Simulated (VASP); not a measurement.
# How long does r²SCAN take for Mg2Th?

The system is a periodic cell of composition Mg2Th. A run at the r²SCAN level (24 atoms, 6×6×2 k mesh) finished in 2.0 h in VASP, with 1 MPI rank on an Intel Xeon.

Cell: 24 atoms, space group P6_3/mmc, edges of 6.083, 6.083 and 19.521 Å, angles of 90°, 90° and 120°, 26.07 Å³ per atom. Single points with forces and stress, run with VASP 6.6.1. Settings: a 6×6×2 k mesh; no spin polarisation.
- PBE (plane waves to 600 eV with PAW (Mg, Th)): 29 min with 1 MPI rank on an Intel Xeon (Emerald Rapids); no gap, pressure 0.0 GPa, largest force 0.003 eV/Å
- PBEsol (plane waves to 600 eV with PAW (Mg, Th)): 28 min with 1 MPI rank on an AMD EPYC (Zen 5); no gap, pressure −1.6 GPa, largest force 0.021 eV/Å
- r²SCAN (plane waves to 800 eV with PAW (Mg, Th); also fields on a grid): 2.0 h with 1 MPI rank on an Intel Xeon; no gap, pressure −0.2 GPa, largest force 0.022 eV/Å

No ratio to PBE is drawn for r²SCAN, since the runs differ in hardware and settings. The time of r²SCAN includes a first step with PBE, which took 37 min.

Each step of the r²SCAN run was launched with `mpirun -np 1 vasp_std > vasp.out`.

Times are wall-clock times, each measured once on a host shared with other jobs, which makes it rough. The results hold for the settings shown, and need not be converged.
